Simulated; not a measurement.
# CrCl3: results and run times by method

CrCl3 has 4 atoms, and is taken here with a charge of −1 and with spin multiplicity 1. A run at the PBE0-D4/def2-TZVPD level (186 basis functions) finished in 12 s, on 2 threads of an Intel Xeon 6975P-C (Granite Rapids), building on an earlier run.

Neighbour distances: Cr–Cl 2.12 Å. Single points, run with an electronic-structure code. Settings: def2-TZVPD (186 functions); no search from other starts; started from an earlier run. Each run used 2 threads of an Intel Xeon 6975P-C (Granite Rapids).
- PBE-D4: 6.0 s; energy −2424.49544 hartree
- r²SCAN-D4: 12 s; energy −2425.15860 hartree, HOMO–LUMO gap 0.42 eV
- PBE0-D4: 12 s; energy −2424.60227 hartree, HOMO–LUMO gap 3.52 eV

No ratio to PBE-D4 is drawn for r²SCAN-D4 or PBE0-D4, because of a start from an earlier run. The highest filled level lies above zero in at least one run, where the extra charge is then held only by the finite basis.

The PBE0-D4 run was launched with `dft run in.yaml --threads 2 --pin off --events-out ev --progress --plain --max-ram 4352MiB`.

Each time is the wall time of a single run on a shared host, where other jobs can slow it. The times of the program are those of a development build of December 2026. The results hold for the settings shown, and need not be converged.
